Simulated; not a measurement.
# Timings for C2H2BO: PBE, CCSD(T) and more

C2H2BO has 6 atoms, and is taken here as neutral and with spin multiplicity 2. A run at the CCSD(T)/def2-TZVPP level (152 basis functions) took 1.8 min, on 2 threads of an Arm Neoverse V1.

Neighbour distances: C–O 1.45 Å, B–O 1.35 Å, B–C 1.49 to 1.55 Å, C–H 1.09 Å. Single points, run with an electronic-structure code. Settings: def2-TZVPP (152 functions); unrestricted. Hardware for each run: 2 threads of an Arm Neoverse V1.

| Method | Energy (hartree) | Correlation energy (hartree) | Wall time | Notes |
| --- | --- | --- | --- | --- |
| PBE-D4 | −177.13803 | – | 8.5 s |  |
| r²SCAN-D4 | −177.25455 | – | 20 s |  |
| B3LYP-D4 | −177.36471 | – | 8.5 s |  |
| PBE0-D4 | −177.14131 | – | 10 s |  |
| ωB97M-V | −177.28928 | – | 27 s |  |
| CCSD(T) | −176.97877 | −0.63751 | 1.8 min | 4 frozen orbitals |

No ratio to PBE-D4 is drawn for the higher levels, because of different settings or searches for a lower state. ⟨S²⟩ of the unrestricted determinant reaches 1.22, against 0.75 for a pure spin state. The T1 diagnostic reaches 0.065, so coupled cluster is less dependable here than usual.

The CCSD(T) run was launched with `dft run in.yaml --threads 2 --pin off --events-out ev --progress --plain --max-ram 4352MiB`.

Times are wall-clock times, each measured once on a shared host, where other jobs can slow it. The program was a development build of December 2026, and later builds may differ in speed. Unless noted, its times include a search for a lower state from other starts. The results hold for the settings shown, and need not be converged.
